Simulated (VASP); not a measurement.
# What LDA and r²SCAN cost for RuAl2

The system is a crystal of composition RuAl2. A relaxation of cell and atoms at the r²SCAN level (3 atoms, 16×16×16 k mesh) needed 33 min in VASP, with 1 MPI rank on an Intel Xeon.

Starting cell: 3 atoms, space group I4/mmm, edges of 4.764 Å, angles of 141.8°, 141.8° and 55.2°, 13.71 Å³ per atom. Relaxations of cell and atoms, computed with VASP 6.6.1. Settings: plane waves to 600 eV with PAW (Al, Ru_pv); no spin polarisation.

| Method | k mesh | Relaxed volume (Å³/atom) | Gap (eV) | Wall time | Hardware |
| --- | --- | --- | --- | --- | --- |
| LDA | 18×18×18 | 13.39 | none | 35 min | 1 MPI rank, Intel Xeon Platinum 8488C (Sapphire Rapids) |
| r²SCAN | 16×16×16 | 13.71 | none | 33 min | 1 MPI rank, Intel Xeon |

No ratio is drawn from the two times, since the runs differ in hardware and settings. The time of r²SCAN includes a first step with PBE, which took 3.8 min.

Each step of the r²SCAN run was launched with `mpirun -np 1 vasp_std > vasp.out`.

Times are wall-clock times, each measured once on a host shared with other jobs, which makes it rough. Results belong to these settings; their convergence is not shown here.
